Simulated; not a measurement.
# AlSnH7O at 2 levels of theory: results, times and hardware

AlSnH7O has 10 atoms, and is taken here as neutral and with spin multiplicity 1. A geometry optimisation at the PBE0/def2-SVP level (93 basis functions) finished in 40 s, on 2 threads of an Arm Neoverse V1.

Neighbour distances at the start include: Sn–O 1.97 Å, Al–O 1.70 Å, Sn–H 1.71 to 1.72 Å, Al–H 1.59 Å. No bond of normal length joins AlSnH5O and H2, which come within 2.22 Å. Geometry optimisation, computed with an electronic-structure code. Settings: def2-SVP (93 functions); core potential. PBE0 took 40 s on 2 threads of an Arm Neoverse V1. Result: energy −535.80175 hartree, dipole 1.77 D.

Neighbour distances at the start include: Sn–O 1.98 Å, Al–O 1.72 Å, Sn–H 1.73 Å, Al–H 1.60 Å. No bond of normal length joins AlSnH5O and H2, which come within 2.21 Å. Geometry optimisation, computed with an electronic-structure code. Settings: def2-SVP (93 functions); core potential. PBE took 18 s on 2 threads of an Arm Neoverse V2. Result: energy −535.75907 hartree, dipole 1.80 D.

The PBE0 run was launched with `dft run input.yaml --threads 2 --pin off --max-ram 3072MiB --backend cpu --events-out ev --progress --plain --runs-dir out`.

Times are wall-clock times, each measured once on a shared host, where other jobs can slow it. The times of the program are those of a development build of December 2026. Unless noted, its times include a search for a lower state from other starts. The results hold for the settings shown, and need not be converged.
